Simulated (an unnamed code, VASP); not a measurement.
# The cost of calculations on Ti4Pt4

The system is an interface cell of composition Ti4Pt4.

Cell: 8 atoms, edges of 2.786, 2.786 and 22.574 Å, angles of 90°, 60.4° and 120°. Single point with forces and stress, computed with VASP 6.6.1. Settings: plane waves to 440 eV with PAW (Pt, Ti_sv); a 15×15×2 k mesh; no spin polarisation; r²SCAN. Result: no gap, largest force 0.035 eV/Å.

Another structure of this composition, at the start: 8 atoms, edges of 2.786, 2.786 and 22.838 Å, angles of 90°, 60.8° and 120°. Relaxation of the atoms and part of the cell, run with the unnamed code. Further output: populations and fields on a grid. Settings: plane waves to 500 eV with PAW; a 15×15×2 k mesh; no spin polarisation. r²SCAN took 10 min on 2 threads of an Arm Neoverse V1. Result: no gap.

Another structure of this composition, at the start: 8 atoms, edges of 2.908, 2.908 and 22.713 Å, angles of 90°, 59.2° and 120°. Relaxation of the atoms and part of the cell, run with the unnamed code. Further output: populations and fields on a grid. Settings: plane waves to 420 eV with PAW; a 12×12×2 k mesh; no spin polarisation. PBE took 6.6 min on 1 thread of an Intel Xeon at 2.7 GHz. Result: no gap.

Each step of the r²SCAN (VASP) run was launched with `mpirun -np 1 vasp_std > vasp.out`.

Times are wall-clock times, each measured once on a shared host, where other jobs can slow it. The times of the unnamed code are those of a development build of December 2026. Results belong to these settings; their convergence is not shown here.
